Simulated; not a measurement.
# BSiH5SF2: results and run times by method

BSiH5SF2 has 10 atoms, and is taken here as neutral and with spin multiplicity 1. A run at the CCSD(T)/def2-TZVPP level (247 basis functions) needed 2.2 min, on 4 threads of an Arm Neoverse V2.

Neighbour distances: B–S 1.80 Å, B–F 1.32 Å, S–H 1.34 Å, Si–H 1.48 to 1.49 Å. No bond of normal length joins BHSF2 and SiH4, which come within 2.98 Å. The geometry need not be a minimum. Single points, run with an electronic-structure code. Each one ran with 4 threads of an Arm Neoverse V2.

| Method | Basis | Energy (hartree) | Correlation energy (hartree) | HOMO–LUMO gap (eV) | Wall time | Notes |
| --- | --- | --- | --- | --- | --- | --- |
| LDA | def2-TZVPP (247 functions) | −911.35219 | – | – | 1.0 s |  |
| PBE-D4 | def2-TZVPP (247 functions) | −914.92162 | – | – | 1.6 s |  |
| B97M-V | def2-TZVPP (247 functions) | −915.24680 | – | – | 6.5 s |  |
| r²SCAN-D4 | def2-TZVPP (247 functions) | −915.32783 | – | – | 3.4 s |  |
| HF | STO-3G (38 functions) | −902.25891 | – | – | 0.10 s |  |
| B3LYP-D4 | def2-TZVPP (247 functions) | −915.54277 | – | – | 2.3 s |  |
| PBE0-D4 | def2-TZVPP (247 functions) | −914.99254 | – | 8.47 | 2.4 s |  |
| ωB97M-V | def2-TZVPP (247 functions) | −915.36560 | – | – | 8.0 s |  |
| B2PLYP | def2-TZVPP (247 functions) | −915.10124 | – | – | 4.3 s | 13 frozen orbitals |
| MP2 | def2-QZVPP (461 functions) | −914.22599 | −0.99166 | – | 17 s | 13 frozen orbitals |
| RPA@PBE | def2-TZVPP (247 functions) | −914.63937 | −1.50385 | – | 4.2 s | 13 frozen orbitals |
| CCSD(T) | def2-TZVPP (247 functions) | −914.19622 | −0.99234 | – | 2.2 min | 13 frozen orbitals |

At the same numerical settings on the same kind of machine, B2PLYP/def2-TZVPP took about 2.7 times as long as PBE-D4/def2-TZVPP, RPA@PBE/def2-TZVPP about 2.6 times and CCSD(T)/def2-TZVPP about 83 times. No ratio to PBE-D4/def2-TZVPP is drawn for MP2/def2-QZVPP, since the runs differ in settings.

The CCSD(T)/def2-TZVPP run was launched with `dft run in.yaml --threads 4 --pin off --events-out ev --progress --plain --max-ram 9574MiB`.

Each time is the wall time of a single run on a host shared with other jobs, which makes it rough. The times of the program are those of a development build of December 2026. Unless noted, its times include a search for a lower state from other starts. Results belong to these settings; their convergence is not shown here.
